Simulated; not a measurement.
# Ga2H4S2F2: results and run times by method

Ga2H4S2F2 (SMILES [F][GaH-]1[SH+][GaH-]([F])[SH+]1) has 10 atoms, and is taken here as neutral and with spin multiplicity 3, which need not be its ground state. A run at the PBE0-DH/aug-cc-pVTZ level (402 basis functions) finished in 7.9 min, on 4 threads of an Arm Neoverse V2.

Neighbour distances: Ga–S 2.39 Å, Ga–F 1.77 Å, Ga–H 1.55 Å, S–H 1.35 Å. Single point with forces, computed with an electronic-structure code. Settings: aug-cc-pVTZ (402 functions); unrestricted. PBE0-DH (30 frozen orbitals) took 7.9 min on 4 threads of an Arm Neoverse V2. Result: energy −4847.09880 hartree.

Another geometry was used too. Neighbour distances: Ga–S 2.41 Å, Ga–F 1.75 to 1.76 Å, Ga–H 1.53 Å, S–H 1.34 Å. Single point, computed with an electronic-structure code. Settings: def2-SVP (148 functions); unrestricted; no search from other starts. r²SCAN-D4 took 11 s on 2 threads of an Arm Neoverse V2. Result: energy −4847.10983 hartree.

The PBE0-DH/aug-cc-pVTZ run was launched with `dft run in.yaml --threads 4 --pin off --events-out ev --progress --plain --max-ram 11315MiB`.

Each time is the wall time of a single run on a host shared with other jobs, which makes it rough. The times of the program are those of a development build of December 2026. Unless noted, its times include a search for a lower state from other starts. Results belong to these settings; their convergence is not shown here.
